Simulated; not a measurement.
Timings for C5H12Be: HF and r²SCAN

C5H12Be has 18 atoms, and is taken here as neutral and with spin multiplicity 1. A run at the r²SCAN-D4/def2-SVP level (139 basis functions) needed 3.6 s, on 2 threads of an Arm Neoverse V1. Every run below took under ten seconds.

Neighbour distances: C–C 1.52 to 1.54 Å, Be–C 1.74 Å, C–H 1.09 to 1.10 Å, Be–H 1.29 Å. Single points, computed with an electronic-structure code. Hardware for each run: 2 threads of an Arm Neoverse V1.

Method     Basis                     Energy (hartree)  Wall time  Notes
r²SCAN-D4  def2-SVP (139 functions)  −212.16732        3.6 s      no search from other starts
HF         STO-3G (42 functions)     −208.44024        0.26 s

No ratio is drawn from the two times, since the runs differ in settings.

The r²SCAN-D4/def2-SVP run was launched with:
    dft run input.yaml --threads 2 --pin off --max-ram 4350MiB --events-out events.jsonl --progress --plain --runs-dir runs

Times are wall-clock times, each measured once on a host shared with other jobs, which makes it rough. The program was a development build of December 2026, and later builds may differ in speed. Unless noted, its times include a search for a lower state from other starts. The results hold for the settings shown, and need not be converged.
